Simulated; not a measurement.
# CH2AlO: results and run times by method

CH2AlO has 5 atoms, and is taken here with a charge of +1 and with spin multiplicity 1. A run at the CCSD(T)/def2-TZVPP level (132 basis functions) took 9.0 s, on 2 threads of an Arm Neoverse V1. Every run below took under ten seconds.

Neighbour distances: Al–C 1.99 Å, C–O 1.25 Å, Al–H 1.57 Å, O–H 0.98 Å. Single points, computed with an electronic-structure code. Settings: def2-TZVPP (132 functions). Each one ran with 2 threads of an Arm Neoverse V1.
- PBE-D4: 1.3 s; energy −356.34903 hartree
- r²SCAN-D4: 2.3 s; energy −356.51586 hartree
- B3LYP-D4: 1.4 s; energy −356.63572 hartree
- PBE0-D4: 1.2 s; energy −356.36202 hartree, HOMO–LUMO gap 3.10 eV
- ωB97M-V: 4.5 s; energy −356.55304 hartree
- CCSD(T) (7 frozen orbitals): 9.0 s; energy −355.95723 hartree, correlation energy −0.47781 hartree

On like hardware and at like settings, r²SCAN-D4 took about 1.7 times as long as PBE-D4, ωB97M-V about 3.4 times and CCSD(T) about 6.9 times.

The CCSD(T) run was launched with `dft run in.yaml --threads 2 --pin off --events-out ev --progress --plain --max-ram 4352MiB`.

Each time is the wall time of a single run on a shared host, where other jobs can slow it. The times of the program are those of a development build of December 2026. Unless noted, its times include a search for a lower state from other starts. The results hold for the settings shown, and need not be converged.
